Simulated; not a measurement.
# FePt4 at 6 levels of theory: results, times and hardware

FePt4 has 5 atoms, and is taken here with a charge of +1 and with spin multiplicity 2. A run at the RPA@PBE/def2-TZVP level (205 basis functions) needed 71 s, on 4 threads of an Arm Neoverse V2, building on an earlier run. Every run below took under five minutes.

Neighbour distances: Pt–Pt 2.47 to 2.56 Å, Fe–Pt 2.29 to 2.45 Å. Single points, run with an electronic-structure code. Settings: def2-TZVP (205 functions); unrestricted; no search from other starts; core potential; started from an earlier run. Each one ran with 4 threads of an Arm Neoverse V2.
- PBE-D4 (also forces): 77 s; energy −1740.88634 hartree
- HSE06-D4: 42 s; energy −1740.62123 hartree
- LC-ωPBE: 48 s; energy −1740.65830 hartree
- PBE0-D4: 52 s; energy −1740.62596 hartree
- MP2 (5 frozen orbitals): 52 s; energy −1738.04742 hartree, correlation energy −2.14634 hartree
- RPA@PBE (5 frozen orbitals): 71 s; energy −1738.63515 hartree, correlation energy −3.08009 hartree

No ratio to PBE-D4 is drawn for the higher levels, since the runs differ in settings. ⟨S²⟩ of the unrestricted determinant reaches 3.93, against 0.75 for a pure spin state.

The RPA@PBE run was launched with `dft run in.yaml --threads 4 --pin off --events-out ev --progress --plain --max-ram 4787MiB`.

Times are wall-clock times, each measured once on a host shared with other jobs, which makes it rough. The program was a development build of December 2026, and later builds may differ in speed. The results hold for the settings shown, and need not be converged.
